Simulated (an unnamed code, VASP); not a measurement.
# What PBE and HSE06 cost for B3Sb2N

The system is a crystal of composition B3Sb2N. A run at the HSE06 level (6 atoms, 6×6×6 k mesh) needed 4.4 min in the unnamed code, on 4 threads of an Arm Neoverse V1.

Cell: 6 atoms, space group Imm2, edges of 5.817 Å, angles of 145.9°, 60.3° and 131.9°, 13.57 Å³ per atom. Single points with forces, stress and bands on a path, computed with the unnamed code. Settings: no spin polarisation. Each one ran with 4 threads of an Arm Neoverse V1.
- PBE (plane waves to 420 eV with PAW; 10×10×10 mesh; also fields on a grid): 16 s; no gap, pressure 1.3 GPa, largest force 0.187 eV/Å
- r²SCAN (plane waves to 500 eV with PAW; 10×10×10 mesh): 25 s; no gap, pressure 0.0 GPa, largest force 0.072 eV/Å
- HSE06 (plane waves to 420 eV with PAW; 6×6×6 mesh; also fields on a grid): 4.4 min; no gap, pressure −2.6 GPa, largest force 0.126 eV/Å

No ratio to PBE is drawn for r²SCAN or HSE06, since the runs differ in settings.

Starting cell: 6 atoms, space group Imm2, edges of 5.838 Å, angles of 146°, 60.2° and 131.9°, 13.68 Å³ per atom. Relaxation of cell and atoms, computed with VASP 6.6.1. Settings: plane waves to 660 eV with PAW (B, N, Sb); an 8×8×8 k mesh; no spin polarisation; r²SCAN. Result: relaxed volume 13.62 Å³/atom, no gap.

The HSE06 run was launched with `dft run input.yaml --threads 4 --pin off --max-ram 6451MiB --backend cpu --events-out ev --progress --plain --runs-dir out`.

Each time is the wall time of a single run on a shared host, where other jobs can slow it. The unnamed code was a development build of December 2026, and later builds may differ in speed. The results hold for the settings shown, and need not be converged.
